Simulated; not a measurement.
# The cost of calculations on C2H3F2Ga

C2H3F2Ga (SMILES C[C](F)(F)[Ga]) has 8 atoms, and is taken here as neutral and with spin multiplicity 1. A run at the CCSD(T)/def2-SVP level (103 basis functions) finished in 13 s, on 2 threads of an Arm Neoverse V1. Every run below took under a minute.

Neighbour distances: Ga–C 2.11 Å, C–F 1.39 Å, C–C 1.50 Å, C–H 1.10 Å. Single points, computed with an electronic-structure code. Each one ran with 2 threads of an Arm Neoverse V1.

| Method | Basis | Energy (hartree) | Correlation energy (hartree) | HOMO–LUMO gap (eV) | Dipole (D) | Wall time | Notes |
| --- | --- | --- | --- | --- | --- | --- | --- |
| PBE0 | def2-TZVPD (235 functions) | −2202.11763 | – | 4.17 | 2.25 | 9.9 s | also forces |
| MP2 | def2-TZVPP (214 functions) | −2200.73428 | −1.03166 | – | – | 6.0 s | 13 frozen orbitals |
| CCSD(T) | def2-SVP (103 functions) | −2199.99588 | −0.87976 | – | – | 13 s | 13 frozen orbitals |

No ratio to PBE0/def2-TZVPD is drawn for MP2/def2-TZVPP or CCSD(T)/def2-SVP, since the runs differ in settings.

Another geometry was used too. Neighbour distances: Ga–C 2.20 Å, C–F 1.48 Å, C–C 1.50 Å, C–H 1.09 Å. Single point, computed with an electronic-structure code. Settings: def2-SVP (103 functions); no search from other starts. r²SCAN-D4 took 1.7 s on 2 threads of an Arm Neoverse V1. Result: energy −2201.91659 hartree.

The CCSD(T)/def2-SVP run was launched with `dft run input.yaml --threads 2 --pin off --max-ram 4350MiB --events-out events.jsonl --progress --plain --runs-dir runs`.

Times are wall-clock times, each measured once on a shared host, where other jobs can slow it. The times of the program are those of a development build of December 2026. Unless noted, its times include a search for a lower state from other starts. Results belong to these settings; their convergence is not shown here.
